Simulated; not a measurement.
# CH2BClFN: results and run times by method

CH2BClFN has 7 atoms, and is taken here with a charge of +1 and with spin multiplicity 2. A run at the ωB97M-V/6-31G* level (78 basis functions) finished in 13 s, on 2 threads of an Arm Neoverse V2. Every run below took under a minute.

Neighbour distances include: B–Cl 1.76 Å, B–F 1.33 Å, C–N 1.24 Å, B–N 1.38 Å. Single point, computed with an electronic-structure code. Settings: 6-31G* (78 functions); unrestricted. ωB97M-V took 13 s on 2 threads of an Arm Neoverse V2. Result: energy −678.57615 hartree.

Another geometry was used too. Neighbour distances include: B–Cl 1.78 Å, B–F 1.25 Å, C–N 1.32 Å, B–N 1.18 Å. The geometry need not be a minimum. Single point, run with an electronic-structure code. Settings: cc-pVDZ (84 functions); unrestricted. LDA took 2.6 s on 2 threads of an Arm Neoverse V2. Result: energy −675.18616 hartree.

The ωB97M-V/6-31G* run was launched with `dft run in.yaml --threads 2 --pin off --events-out ev --progress --plain --max-ram 4352MiB`.

Times are wall-clock times, each measured once on a host shared with other jobs, which makes it rough. The program was a development build of December 2026, and later builds may differ in speed. Unless noted, its times include a search for a lower state from other starts. Results belong to these settings; their convergence is not shown here.
